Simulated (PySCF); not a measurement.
# Timings for C6H10OSi: OPBE and PBE0

C6H10OSi (SMILES C=C[SiH2]OC1=CCC1) has 18 atoms, and is taken here as neutral and with spin multiplicity 1. A TDDFT calculation at the PBE0/def2-SVPD level (247 basis functions) finished in 44 s in PySCF, on 1 thread of an Arm Neoverse V1. Every run below took under five minutes.

Neighbour distances include: Si–O 1.63 Å, Si–C 1.87 Å, C–O 1.33 Å, C–C 1.32 to 1.55 Å. TDDFT calculations with polarisability, run with PySCF 2.14.0 (with in-house routines). Settings: density fitting. Hardware for each run: 1 thread of an Arm Neoverse V1.

| Method | Basis | Lowest singlet excitation (eV) | HOMO–LUMO gap (eV) | Wall time | Notes |
| --- | --- | --- | --- | --- | --- |
| OPBE | ANO-RCC-VDZP (166 functions) | 3.87 | 3.81 | 2.0 min | 3 singlets and 2 triplets |
| PBE0 | def2-SVPD (247 functions) | 5.06 | 5.82 | 44 s | 6 singlets and 2 triplets |

No cost ratio is given, since the runs differ in settings.

Each time is the wall time of a single run on a host shared with other jobs, which makes it rough. Results belong to these settings; their convergence is not shown here.
